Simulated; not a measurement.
# What r²SCAN and CCSD(T) cost for C2H3I

C2H3I (SMILES C[C]I) has 6 atoms, and is taken here as neutral and with spin multiplicity 3, which need not be its ground state. A run at the CCSD(T)/def2-TZVPP level (154 basis functions) needed 3.7 min, on 2 threads of an Intel Xeon at 2.5 GHz (Skylake/Cascade Lake). Every run below took under five minutes.

Neighbour distances: C–I 2.03 Å, C–C 1.46 Å, C–H 1.09 to 1.10 Å. Single points, computed with an electronic-structure code. Settings: unrestricted. Each one ran with 2 threads of an Intel Xeon at 2.5 GHz (Skylake/Cascade Lake).

| Method | Basis | Energy (hartree) | Wall time | Notes |
| --- | --- | --- | --- | --- |
| r²SCAN-D4 | def2-SVP (69 functions) | −375.59832 | 3.6 s | no search from other starts; core potential |
| HF | STO-3G (40 functions) | −6927.15347 | 1.5 s |  |

No cost ratio is given, since the runs differ in settings.

Another geometry was used too. Neighbour distances: C–I 2.01 Å, C–C 1.46 Å, C–H 1.09 to 1.10 Å. Single point, run with an electronic-structure code. Settings: def2-TZVPP (154 functions); unrestricted; core potential. CCSD(T) (6 frozen orbitals) took 3.7 min on 2 threads of an Intel Xeon at 2.5 GHz (Skylake/Cascade Lake). Result: energy −374.87722 hartree, correlation energy −0.79969 hartree.

The CCSD(T)/def2-TZVPP run was launched with `dft run input.yaml --threads 2 --pin off --max-ram 4350MiB --events-out events.jsonl --progress --plain --runs-dir runs`.

Each time is the wall time of a single run on a shared host, where other jobs can slow it. The times of the program are those of a development build of December 2026. Unless noted, its times include a search for a lower state from other starts. The results hold for the settings shown, and need not be converged.
